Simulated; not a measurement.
How long does r²SCAN take for Ba2W2Hg?

The system is a crystal of composition Ba2W2Hg. A run at the r²SCAN level (5 atoms, 12×12×12 k mesh) finished in 3.9 min, on 1 thread of an Intel Xeon at 2.5 GHz (Skylake/Cascade Lake). Every run below took under ten minutes.

Cell: 5 atoms, space group I4/mmm, edges of 11.793 Å, angles of 163.1°, 163.1° and 24.1°, 27.87 Å³ per atom. Single points with forces and stress, run with an electronic-structure code. Settings: a 12×12×12 k mesh; no spin polarisation. Each run used 1 thread of an Intel Xeon at 2.5 GHz (Skylake/Cascade Lake).

Method  Basis        Gap (eV)  Pressure (GPa)  Largest force (eV/Å)  Wall time  Notes
PBE     PAW, 420 eV  none      0.0             0.001                 6.8 min    also bands on a path, DOS, Bader charges and populations
r²SCAN  PAW, 500 eV  none      −1.0            0.344                 3.9 min

No ratio is drawn from the two times, since the runs differ in settings.

The r²SCAN run was launched with:
    dft run input.yaml --threads 1 --pin off --max-ram 2560MiB --backend cpu --events-out ev --progress --plain --runs-dir out

Each time is the wall time of a single run on a host shared with other jobs, which makes it rough. The times of the program are those of a development build of December 2026. Results belong to these settings; their convergence is not shown here.
